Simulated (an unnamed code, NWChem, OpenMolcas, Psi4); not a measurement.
# CH4F2Si: results and run times by method

CH4F2Si (SMILES C[SiH](F)F) has 8 atoms, and is taken here as neutral and with spin multiplicity 3, which need not be its ground state. A run at the CCSD(T)/cc-pVDZ level (80 basis functions) took 2.9 min in the unnamed code, on 1 thread of an Arm Neoverse V1. Every run below took under five minutes.

Neighbour distances: Si–F 1.59 Å, Si–C 1.84 Å, Si–H 1.48 Å, C–H 1.09 Å. Single points, run with the unnamed code. Settings: cc-pVDZ (80 functions); unrestricted. Hardware for each run: 1 thread of an Arm Neoverse V1.

| Method | Energy (hartree) | Correlation energy (hartree) | Wall time | Notes |
| --- | --- | --- | --- | --- |
| PBE | −529.11072 | – | 29 s |  |
| SVWN5 | −526.69383 | – | 13 s |  |
| r²SCAN | −529.37311 | – | 57 s |  |
| HF | −527.78734 | – | 25 s |  |
| B3LYP | −529.51553 | – | 43 s |  |
| HSE06 | −529.11907 | – | 36 s |  |
| PBE0 | −529.13546 | – | 25 s |  |
| B2PLYP | −529.16578 | – | 41 s | 8 frozen orbitals |
| MP2 | −528.40025 | −0.61291 | 23 s | 8 frozen orbitals |
| RPA@PBE | −528.73285 | −1.00305 | 48 s | 8 frozen orbitals |
| CCSD(T) | −528.45551 | −0.66817 | 2.9 min | 8 frozen orbitals |

No ratio to PBE is drawn for the higher levels, because of different settings or searches for a lower state. MP2 gives 92 % of the correlation energy of CCSD(T). The T1 diagnostic reaches 0.089, so coupled cluster is less dependable here than usual.

The geometry is the same as above. Single points, computed with Psi4 1.11. Settings: cc-pVDZ (80 functions); unrestricted.

| Method | Energy (hartree) | Correlation energy (hartree) | Dipole (D) | Hardware | Notes |
| --- | --- | --- | --- | --- | --- |
| SVWN5 | −526.69383 | – | 2.58 | 1 thread, Intel Xeon 6975P-C (Granite Rapids) | also forces |
| r²SCAN | −529.37309 | – | 2.72 | 1 thread, Intel Xeon 6975P-C (Granite Rapids) | also forces |
| HF | −527.78734 | – | 4.39 | 1 thread, AMD EPYC 9R45 (Zen 5) | also forces |
| PBE0 | −529.13546 | – | 2.98 | 1 thread, Intel Xeon 6975P-C (Granite Rapids) | also forces |
| DSD-PBEP86 | −528.77989 | – | – | 1 thread, Intel Xeon Platinum 8259CL (Cascade Lake) | 8 frozen orbitals; density fitting for correlation |
| MP2 | −528.40025 | −0.61291 | – | 1 thread, AMD EPYC 9R45 (Zen 5) | 8 frozen orbitals |
| MP3 | −528.41899 | −0.63165 | – | 1 thread, AMD EPYC 7R43 (Zen 3) | 8 frozen orbitals |

The geometry is the same as above. Single points, computed with OpenMolcas 26.06. Settings: cc-pVDZ (80 functions). Each one ran with 1 thread of an Arm Neoverse V2.

| Method | Energy (hartree) | Dipole (D) | Notes |
| --- | --- | --- | --- |
| PBE | −529.11072 | 2.51 | unrestricted |
| r²SCAN | −529.37312 | 2.72 | unrestricted |
| HF | −527.78326 | 3.36 | unrestricted |
| PBE0 | −529.13546 | 2.98 | unrestricted |
| CCSD(T) | −528.44894 | – | 8 frozen orbitals; restricted open-shell |

The geometry is the same as above. Single points, run with NWChem 7.3.0. Settings: cc-pVDZ (80 functions); unrestricted. Each run used 1 thread of an Intel Xeon 6975P-C (Granite Rapids).

| Method | Energy (hartree) | Correlation energy (hartree) | Dipole (D) | Notes |
| --- | --- | --- | --- | --- |
| PBE | −529.11072 | – | 2.51 |  |
| PBE0 | −529.12582 | – | 2.95 |  |
| MP2 | −528.40024 | −0.61291 | – | 8 frozen orbitals |

The CCSD(T) (unnamed code) run was launched with `dft run run.yaml --threads 1 --pin off --max-ram 3480MiB --events-out events.jsonl --progress --plain --runs-dir runs`.

Times are wall-clock times, each measured once on a host shared with other jobs, which makes it rough. The times of the unnamed code are those of a development build of December 2026. Unless noted, its times include a search for a lower state from other starts. The results hold for the settings shown, and need not be converged.
